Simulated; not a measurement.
# The cost of calculations on MoGe

MoGe has 2 atoms, and is taken here with a charge of +1 and with spin multiplicity 6, which need not be its ground state. A run at the CCSDT(Q)/def2-TZVPP level (104 basis functions) finished in 17 s, on one NVIDIA H100 GPU and 2 threads of an AMD EPYC 7R13 (Zen 3). Every run below took under a minute.

Neighbour distances: Mo–Ge 2.46 Å. Single points, computed with an electronic-structure code. Settings: core potential.

| Method | Basis | Energy (hartree) | Correlation energy (hartree) | Wall time | Hardware | Notes |
| --- | --- | --- | --- | --- | --- | --- |
| PBE | def2-TZVPP (104 functions) | −2144.55405 | – | 2.8 s | 1 × NVIDIA H100 + 2 threads, AMD EPYC 7R13 (Zen 3) | unrestricted |
| r²SCAN | def2-TZVPP (104 functions) | −2144.86908 | – | 8.5 s | 1 × NVIDIA H100 + 2 threads, AMD EPYC 7R13 (Zen 3) | unrestricted |
| HF | def2-TZVPP (104 functions) | −2142.67174 | – | 30 s | 1 thread, AMD EPYC 7R13 (Zen 3) | unrestricted |
| B3LYP | def2-TZVPP (104 functions) | −2144.90721 | – | 1.9 s | 1 × NVIDIA H100 + 2 threads, AMD EPYC 7R13 (Zen 3) | unrestricted |
| HSE06 | def2-TZVPP (104 functions) | −2144.57279 | – | 2.6 s | 1 × NVIDIA H100 + 2 threads, AMD EPYC 7R13 (Zen 3) | unrestricted |
| PBE0 | def2-TZVPP (104 functions) | −2144.57210 | – | 2.0 s | 1 × NVIDIA H100 + 2 threads, AMD EPYC 7R13 (Zen 3) | unrestricted |
| B2PLYP | def2-TZVPP (104 functions) | −2144.24483 | – | 4.0 s | 1 × NVIDIA H100 + 2 threads, AMD EPYC 7R13 (Zen 3) | 18 frozen orbitals; unrestricted |
| RPA@PBE | def2-TZVPP (104 functions) | −2142.95759 | −0.35522 | 4.2 s | 1 × NVIDIA H100 + 2 threads, AMD EPYC 7R13 (Zen 3) | 18 frozen orbitals; unrestricted |
| CCSD(T) | def2-TZVPP (104 functions) | −2142.84927 | −0.20261 | 16 s | 1 × NVIDIA H100 + 2 threads, AMD EPYC 7R13 (Zen 3) | 18 frozen orbitals; restricted open-shell |
| CCSD(T) | def2-QZVPP (170 functions) | −2142.90122 | −0.21173 | 14 s | 1 × NVIDIA H100 + 2 threads, AMD EPYC 7R13 (Zen 3) | 18 frozen orbitals; restricted open-shell |
| CCSDT(Q) | def2-TZVPP (104 functions) | −2142.85168 | −0.20502 | 17 s | 1 × NVIDIA H100 + 2 threads, AMD EPYC 7R13 (Zen 3) | 18 frozen orbitals; restricted open-shell |

No ratio to PBE/def2-TZVPP is drawn for the higher levels, because of different settings or searches for a lower state. ⟨S²⟩ of the unrestricted determinant reaches 9.59, against 8.75 for a pure spin state. CCSDT(Q)/def2-TZVPP lies 2.41 millihartree below CCSD(T)/def2-TZVPP. The T1 diagnostic reaches 0.069, so coupled cluster is less dependable here than usual.

Another geometry was used too. Neighbour distances: Mo–Ge 2.44 Å. Single points, run with an electronic-structure code. Settings: def2-SVP (63 functions); core potential. Hardware for each run: 1 thread of an Arm Neoverse V1.

| Method | Energy (hartree) | Correlation energy (hartree) | Wall time | Notes |
| --- | --- | --- | --- | --- |
| PBE | −2144.26799 | – | 18 s | unrestricted |
| MP2 | −2142.48538 | −0.12620 | 10 s | 18 frozen orbitals; restricted open-shell |

No ratio is drawn from the two times, since the runs differ in settings.

The CCSDT(Q)/def2-TZVPP run was launched with `dft run in.yaml --threads 2 --pin off --events-out ev --progress --plain --max-ram 23808MiB --backend cuda --devices 0, --max-vram 18GiB`.

Times are wall-clock times, each measured once on a shared host, where other jobs can slow it. Other jobs may have used the GPU too. The program was a development build of December 2026, and later builds may differ in speed. Unless noted, its times include a search for a lower state from other starts. Results belong to these settings; their convergence is not shown here.
